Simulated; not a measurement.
# CH4GeO2: results and run times by method

CH4GeO2 (SMILES O=C=O.[GeH4]) has 8 atoms, and is taken here as neutral and with spin multiplicity 1. A run at the CCSD(T)/def2-TZVPPD level (239 basis functions) finished in 2.3 min, on 4 threads of an Arm Neoverse V2.

Neighbour distances: C–O 1.16 Å, Ge–H 1.53 to 1.54 Å. No bond of normal length joins CO2 and GeH4, which come within 3.05 Å. Single points, computed with an electronic-structure code. Hardware for each run: 4 threads of an Arm Neoverse V2.

| Method | Basis | Energy (hartree) | Correlation energy (hartree) | HOMO–LUMO gap (eV) | Wall time | Notes |
| --- | --- | --- | --- | --- | --- | --- |
| PBE-D4 | def2-TZVPPD (239 functions) | −2267.54246 | – | – | 1.6 s |  |
| revPBE-D4 | def2-TZVPPD (239 functions) | −2267.86138 | – | – | 1.7 s |  |
| B97M-V | def2-TZVPPD (239 functions) | −2267.63339 | – | – | 6.5 s |  |
| r²SCAN-D4 | def2-TZVPPD (239 functions) | −2267.95728 | – | – | 3.2 s |  |
| HF | STO-3G (37 functions) | −2239.13717 | – | – | 0.10 s |  |
| HSE06-D4 | def2-TZVPPD (239 functions) | −2267.58188 | – | – | 2.3 s |  |
| PBE0-D4 | def2-TZVPPD (239 functions) | −2267.59063 | – | 9.36 | 2.4 s |  |
| ωB97M-V | def2-TZVPPD (239 functions) | −2267.87786 | – | – | 7.0 s |  |
| B2PLYP | def2-TZVPPD (239 functions) | −2267.56614 | – | – | 4.4 s | 12 frozen orbitals |
| MP2 | def2-QZVPPD (422 functions) | −2266.63637 | −1.19007 | – | 15 s | 12 frozen orbitals |
| CCSD(T) | def2-TZVPPD (239 functions) | −2266.32841 | −0.93190 | – | 2.3 min | 12 frozen orbitals |

On like hardware and at like settings, ωB97M-V/def2-TZVPPD took about 4.2 times as long as PBE-D4/def2-TZVPPD, B2PLYP/def2-TZVPPD about 2.7 times and CCSD(T)/def2-TZVPPD about 82 times. No ratio to PBE-D4/def2-TZVPPD is drawn for MP2/def2-QZVPPD, since the runs differ in settings.

The CCSD(T)/def2-TZVPPD run was launched with `dft run in.yaml --threads 4 --pin off --events-out ev --progress --plain --max-ram 9574MiB`.

Times are wall-clock times, each measured once on a host shared with other jobs, which makes it rough. The program was a development build of December 2026, and later builds may differ in speed. Unless noted, its times include a search for a lower state from other starts. The results hold for the settings shown, and need not be converged.
